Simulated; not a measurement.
# Timings for CH5NOSn: r²SCAN, CCSD(T) and more

CH5NOSn has 9 atoms, and is taken here as neutral and with spin multiplicity 1. A run at the CCSD(T)/def2-SVP level (93 basis functions) finished in 14 s, on 2 threads of an Arm Neoverse N1.

Neighbour distances include: Sn–N 2.04 Å, Sn–C 2.28 Å, C–O 1.42 Å, O–H 0.97 Å. Single points, computed with an electronic-structure code. Settings: core potential. Each one ran with 2 threads of an Arm Neoverse N1.
- MP2 (def2-TZVPP, 213 functions; 7 frozen orbitals): 8.7 s; energy −384.44532 hartree, correlation energy −0.95137 hartree
- CCSD(T) (def2-SVP, 93 functions; 7 frozen orbitals): 14 s; energy −383.93696 hartree, correlation energy −0.66108 hartree

No ratio is drawn from the two times, since the runs differ in settings.

Another geometry was used too. Neighbour distances include: Sn–N 2.02 Å, Sn–C 2.31 Å, C–O 1.42 Å, O–H 0.96 Å. Single point, run with an electronic-structure code. Settings: def2-SVP (93 functions); no search from other starts; core potential. r²SCAN-D4 took 2.8 s on 2 threads of an Arm Neoverse N1. Result: energy −385.22288 hartree.

The CCSD(T)/def2-SVP run was launched with `dft run input.yaml --threads 2 --pin off --max-ram 4350MiB --events-out events.jsonl --progress --plain --runs-dir runs`.

Times are wall-clock times, each measured once on a host shared with other jobs, which makes it rough. The times of the program are those of a development build of December 2026. Unless noted, its times include a search for a lower state from other starts. The results hold for the settings shown, and need not be converged.
